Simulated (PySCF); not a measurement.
# Timings for C8H6F3: WP04 and PBE0

C8H6F3 (SMILES [CH2+]c1cccc(C(F)(F)F)c1) has 17 atoms, and is taken here with a charge of +1 and with spin multiplicity 1. An NMR calculation at the PBE0/pcSseg-1 level (217 basis functions) took 47 s in PySCF, on 2 threads of an Intel Xeon.

Neighbour distances: C–F 1.33 Å, C–C 1.37 to 1.52 Å, C–H 1.09 to 1.10 Å. NMR calculations, run with PySCF 2.14.0 (with in-house routines). Settings: density fitting. Each run used 2 threads of an Intel Xeon.

| Method | Basis | Mean C shielding (ppm) | Mean H shielding (ppm) | HOMO–LUMO gap (eV) | Wall time | Notes |
| --- | --- | --- | --- | --- | --- | --- |
| PBE0 | pcSseg-1 (217 functions) | 25.1 | 22.08 | 4.05 | 47 s | also field gradients, a triplet excitation and fields on a grid |
| WP04 | pcSseg-2 (480 functions) | 9.1 | 22.76 | 3.15 | 2.2 min |  |

No cost ratio is given, since the runs differ in settings.

Times are wall-clock times, each measured once on a host shared with other jobs, which makes it rough. Results belong to these settings; their convergence is not shown here.
